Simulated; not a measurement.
# What PBEsol and HSE06 cost for Ge3SiO8

The system is a periodic cell of composition Ge3SiO8. A run at the HSE06 level (72 atoms, 1×1×1 k mesh) took 7.0 min, on 7 threads of an Arm Neoverse V2. Every run below took under ten minutes.

Starting cell: 72 atoms, space group P1, edges of 9.962, 9.962 and 11.255 Å, angles of 90°, 90° and 120°, 13.43 Å³ per atom. Relaxation of the atoms and part of the cell, run with an electronic-structure code. Further output: populations. Settings: plane waves to 420 eV with PAW; a 1×1×1 shifted k mesh; no spin polarisation. PBEsol took 2.3 min on 7 threads of an Arm Neoverse V2. Result: relaxed volume 13.38 Å³/atom, gap 4.81 eV.

A busy host probably lengthened the run of PBEsol.

Another cell: 72 atoms, space group P1, edges of 9.949, 9.975 and 11.214 Å, angles of 90°, 90° and 120°, 13.38 Å³ per atom. Single point with forces, populations and analysis of states, run with an electronic-structure code. Settings: plane waves to 420 eV with PAW; a 1×1×1 k mesh; no spin polarisation. HSE06 took 7.0 min on 7 threads of an Arm Neoverse V2. Result: gap 5.70 eV, largest force 0.459 eV/Å.

The HSE06 run was launched with `dft run in.yaml --threads 7 --pin off --max-ram 13300MiB --runs-dir r --events-out ev --progress --plain`.

Each time is the wall time of a single run on a shared host, where other jobs can slow it. The program was a development build of December 2026, and later builds may differ in speed. Gaps are read on the k mesh, which can miss the band edges. The 1×1×1 mesh is coarse, and a denser one would cost more. Results belong to these settings; their convergence is not shown here.
